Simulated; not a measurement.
# How long does HSE06 take for GaAlP2?

The system is a crystal of composition GaAlP2. A run at the HSE06 level (8 atoms, 4×2×4 k mesh) took 72 s, on 4 threads of an Arm Neoverse V2.

Cell: 8 atoms, space group Pmn2_1, edges of 3.867, 7.730 and 5.463 Å, angles of 90°, 20.41 Å³ per atom. Single points with forces, stress and bands on a path, run with an electronic-structure code. Settings: no spin polarisation. Hardware for each run: 4 threads of an Arm Neoverse V2.
- PBE (plane waves to 420 eV with PAW; 6×4×6 mesh): 13 s; gap 1.60 eV, pressure 1.9 GPa, largest force 0.067 eV/Å
- r²SCAN (plane waves to 500 eV with PAW; 6×4×6 mesh; also fields on a grid): 14 s; gap 1.89 eV, pressure 0.0 GPa, largest force 0.004 eV/Å
- HSE06 (plane waves to 420 eV with PAW; 4×2×4 mesh): 72 s; gap 2.27 eV, pressure 0.4 GPa, largest force 0.044 eV/Å
- PBE0 (plane waves to 420 eV with PAW; 4×2×4 mesh): 73 s; gap 2.94 eV, pressure 0.2 GPa, largest force 0.036 eV/Å

No ratio to PBE is drawn for r²SCAN, HSE06 or PBE0, since the runs differ in settings.

Starting cell: 8 atoms, space group Pmn2_1, edges of 3.897, 7.789 and 5.504 Å, angles of 90°, 20.88 Å³ per atom. Relaxation of cell and atoms, run with an electronic-structure code. Settings: plane waves to 500 eV with PAW; a 6×4×4 k mesh; no spin polarisation. r²SCAN took 30 s on 4 threads of an Arm Neoverse V2. Result: relaxed volume 20.41 Å³/atom, gap 1.89 eV.

The HSE06 run was launched with `dft run input.yaml --threads 4 --pin off --max-ram 6451MiB --backend cpu --events-out ev --progress --plain --runs-dir out`.

Times are wall-clock times, each measured once on a host shared with other jobs, which makes it rough. The times of the program are those of a development build of December 2026. Gaps are read on the k mesh, which can miss the band edges. The results hold for the settings shown, and need not be converged.
